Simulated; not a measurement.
# CH3BrGeZn: results and run times by method

CH3BrGeZn (SMILES [CH3][Zn][Ge][Br]) has 7 atoms, and is taken here as neutral and with spin multiplicity 1. A run at the CCSD(T)/def2-SVP level (124 basis functions) needed 47 s, on 2 threads of an Intel Xeon at 2.7 GHz. Every run below took under a minute.

Neighbour distances: Ge–Br 2.41 Å, Zn–Ge 2.47 Å, Zn–C 1.95 Å, C–H 1.10 Å. Single points, computed with an electronic-structure code. Each run used 2 threads of an Intel Xeon at 2.7 GHz.

| Method | Basis | Energy (hartree) | Correlation energy (hartree) | Wall time | Notes |
| --- | --- | --- | --- | --- | --- |
| MP2 | def2-TZVPP (233 functions) | −6466.75206 | −1.51788 | 18 s | 24 frozen orbitals |
| CCSD(T) | def2-SVP (124 functions) | −6465.34278 | −0.97630 | 47 s | 24 frozen orbitals |

No ratio is drawn from the two times, since the runs differ in settings.

Another geometry was used too. Neighbour distances: Ge–Br 2.38 Å, Zn–Ge 2.61 Å, Zn–C 2.08 Å, C–H 1.09 Å. Single point, run with an electronic-structure code. Settings: def2-SVP (124 functions); no search from other starts. r²SCAN-D4 took 2.6 s on 2 threads of an Intel Xeon at 2.7 GHz. Result: energy −6469.56719 hartree.

The CCSD(T)/def2-SVP run was launched with `dft run input.yaml --threads 2 --pin off --max-ram 4350MiB --events-out events.jsonl --progress --plain --runs-dir runs`.

Times are wall-clock times, each measured once on a shared host, where other jobs can slow it. The program was a development build of December 2026, and later builds may differ in speed. Unless noted, its times include a search for a lower state from other starts. Results belong to these settings; their convergence is not shown here.
